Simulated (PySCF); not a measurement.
# What ωB97X-D and PBE0 cost for C7H7GeN

C7H7GeN (SMILES C#[C][GeH2][c]1ccncc1) has 16 atoms, and is taken here as neutral and with spin multiplicity 1. An NMR calculation at the PBE0/pcSseg-1 level (212 basis functions) needed 29 s in PySCF, on 1 thread of an Arm Neoverse V2. Every run below took under a minute.

Neighbour distances include: Ge–C 1.90 to 1.95 Å, C–N 1.33 Å, C–C 1.22 to 1.40 Å, Ge–H 1.54 Å. NMR calculations, computed with PySCF 2.14.0 (with in-house routines). Settings: pcSseg-1 (212 functions); density fitting. Each run used 1 thread of an Arm Neoverse V2.

| Method | Mean C shielding (ppm) | Mean H shielding (ppm) | HOMO–LUMO gap (eV) | Wall time | Notes |
| --- | --- | --- | --- | --- | --- |
| PBE0 | 53.1 | 24.69 | 6.34 | 29 s | continuum solvent, chloroform; also field gradients |
| ωB97X-D | 53.3 | 24.98 | 9.87 | 38 s |  |

No cost ratio is given, since the runs differ in settings.

Times are wall-clock times, each measured once on a shared host, where other jobs can slow it. Results belong to these settings; their convergence is not shown here.
